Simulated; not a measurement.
# SiH2I: results and run times by method

SiH2I (SMILES [SiH2]I) has 4 atoms, and is taken here as neutral and with spin multiplicity 2. A run at the CCSD(T)/def2-TZVPP level (120 basis functions) finished in 52 s, on 4 threads of an Intel Xeon 6975P-C (Granite Rapids). Every run below took under a minute.

Neighbour distances: Si–I 2.45 Å, Si–H 1.49 to 1.53 Å. The geometry need not be a minimum. Single points with forces, run with an electronic-structure code. Settings: def2-TZVPP (120 functions); unrestricted; core potential. Hardware for each run: 4 threads of an Intel Xeon 6975P-C (Granite Rapids).
- PBE-D4: 0.65 s; energy −588.23118 hartree, dipole 0.93 D
- r²SCAN-D4: 1.2 s; energy −588.48368 hartree, dipole 1.09 D
- CAM-B3LYP-D4: 1.3 s; energy −588.40081 hartree, dipole 1.25 D
- PBE0-D4: 0.90 s; energy −588.28591 hartree, dipole 1.14 D
- ωB97M-V: 2.5 s; energy −588.34289 hartree, dipole 1.26 D
- CCSD(T) (9 frozen orbitals): 52 s; energy −587.36994 hartree, correlation energy −0.60659 hartree

No ratio to PBE-D4 is drawn for the higher levels, because of different settings or searches for a lower state.

The CCSD(T) run was launched with `dft run in.yaml --threads 4 --pin off --events-out ev --progress --plain --max-ram 5222MiB`.

Each time is the wall time of a single run on a shared host, where other jobs can slow it. The program was a development build of December 2026, and later builds may differ in speed. Unless noted, its times include a search for a lower state from other starts. The results hold for the settings shown, and need not be converged.
